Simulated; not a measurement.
# What PBEsol and r²SCAN cost for MgPb2S3

The system is a crystal of composition MgPb2S3. A relaxation of cell and atoms at the r²SCAN+rVV10 level (6 atoms, 8×8×8 k mesh) needed 2.9 min, on 2 threads of an Arm Neoverse V1.

Starting cell: 6 atoms, space group Immm, edges of 7.016 Å, angles of 147.3°, 131.5° and 59.7°, 23.09 Å³ per atom. Relaxation of cell and atoms, run with an electronic-structure code. Settings: plane waves to 500 eV with PAW; an 8×8×8 k mesh; no spin polarisation. r²SCAN+rVV10 took 2.9 min on 2 threads of an Arm Neoverse V1. Result: relaxed volume 23.44 Å³/atom, gap 0.88 eV.

Starting cell: 6 atoms, space group P1, edges of 7.057, 7.055 and 7.168 Å, angles of 147.9°, 131.8° and 58.9°, 23.39 Å³ per atom. Relaxation of cell and atoms, run with an electronic-structure code. Settings: plane waves to 420 eV with PAW; a 6×6×6 k mesh; no spin polarisation. PBEsol took 2.9 min on 2 threads of an Arm Neoverse V1. Result: relaxed volume 23.18 Å³/atom, gap 0.58 eV.

The r²SCAN+rVV10 run was launched with `dft run input.yaml --threads 2 --pin off --max-ram 2211MiB --backend cpu --events-out ev --progress --plain --runs-dir out`.

Times are wall-clock times, each measured once on a host shared with other jobs, which makes it rough. The program was a development build of December 2026, and later builds may differ in speed. Gaps are read on the k mesh, which can miss the band edges. The results hold for the settings shown, and need not be converged.
